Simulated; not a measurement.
CH4NOS: results and run times by method

CH4NOS (SMILES OCN[S-]) has 8 atoms, and is taken here with a charge of −1 and with spin multiplicity 1. A run at the r²SCAN-D4/def2-SVPD level (122 basis functions) finished in 2.0 s, on 2 threads of an Arm Neoverse V1. Every run below took under ten seconds.

Neighbour distances include: N–S 1.78 Å, C–O 1.38 Å, C–N 1.44 Å, O–H 1.01 Å. Single points, computed with an electronic-structure code. Each run used 2 threads of an Arm Neoverse V1.

Method     Basis                      Energy (hartree)  Wall time  Notes
r²SCAN-D4  def2-SVPD (122 functions)  −568.33825        2.0 s      no search from other starts
HF         STO-3G (28 functions)      −560.27337        0.12 s

No cost ratio is given, since the runs differ in settings.

The r²SCAN-D4/def2-SVPD run was launched with:
    dft run input.yaml --threads 2 --pin off --max-ram 4350MiB --events-out events.jsonl --progress --plain --runs-dir runs

Times are wall-clock times, each measured once on a shared host, where other jobs can slow it. The times of the program are those of a development build of December 2026. Unless noted, its times include a search for a lower state from other starts. Results belong to these settings; their convergence is not shown here.
